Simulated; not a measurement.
# The cost of calculations on CH2BBr

CH2BBr has 5 atoms, and is taken here as neutral and with spin multiplicity 1. A run at the CCSD(T)/def2-TZVPP level (138 basis functions) took 20 s, on 2 threads of an Arm Neoverse V1. Every run below took under a minute.

Neighbour distances: C–Br 1.89 Å, B–C 1.47 Å, Br–H 1.47 Å, C–H 1.08 Å. Single points, run with an electronic-structure code. Settings: def2-TZVPP (138 functions). Hardware for each run: 2 threads of an Arm Neoverse V1.
- PBE-D4: 1.3 s; energy −2637.62601 hartree
- r²SCAN-D4: 3.1 s; energy −2638.04144 hartree
- B3LYP-D4: 1.8 s; energy −2638.14096 hartree
- PBE0-D4: 1.6 s; energy −2637.71827 hartree, HOMO–LUMO gap 3.67 eV
- ωB97M-V: 6.0 s; energy −2637.92623 hartree
- CCSD(T) (11 frozen orbitals): 20 s; energy −2636.49636 hartree, correlation energy −0.58241 hartree

With matching settings and hardware, r²SCAN-D4 took about 2.4 times as long as PBE-D4, ωB97M-V about 4.6 times and CCSD(T) about 15 times.

The CCSD(T) run was launched with `dft run in.yaml --threads 2 --pin off --events-out ev --progress --plain --max-ram 4352MiB`.

Each time is the wall time of a single run on a shared host, where other jobs can slow it. The times of the program are those of a development build of December 2026. Unless noted, its times include a search for a lower state from other starts. The results hold for the settings shown, and need not be converged.
